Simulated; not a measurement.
# What HF and BHLYP cost for ZnSiH4OCl

ZnSiH4OCl has 8 atoms, and is taken here as neutral and with spin multiplicity 2. A geometry optimisation at the BHLYP/def2-SVP level (101 basis functions) took 2.1 min, on 4 threads of an Arm Neoverse N1. Every run below took under five minutes.

Neighbour distances at the start: Zn–O 1.82 Å, Si–Cl 2.11 Å, Si–H 1.47 Å, O–H 0.96 Å. No bond of normal length joins ZnHO and SiH3Cl, which come within 3.44 Å. Geometry optimisation, run with an electronic-structure code. Settings: def2-SVP (101 functions); unrestricted. BHLYP took 2.1 min on 4 threads of an Arm Neoverse N1. Result: energy −2606.08883 hartree, dipole 4.55 D.

Neighbour distances at the start: Zn–O 1.81 Å, Si–Cl 2.12 Å, Si–H 1.47 Å, O–H 0.95 Å. No bond of normal length joins ZnHO and SiH3Cl, which come within 3.17 Å. Geometry optimisation, run with an electronic-structure code. Settings: def2-SVP (101 functions); unrestricted. HF took 7.0 s on 2 threads of an Intel Xeon 6975P-C (Granite Rapids). Result: energy −2602.90679 hartree, dipole 4.81 D.

The BHLYP run was launched with `dft run input.yaml --threads 4 --pin off --max-ram 5120MiB --backend cpu --events-out ev --progress --plain --runs-dir out`.

Each time is the wall time of a single run on a host shared with other jobs, which makes it rough. The times of the program are those of a development build of December 2026. Unless noted, its times include a search for a lower state from other starts. The results hold for the settings shown, and need not be converged.
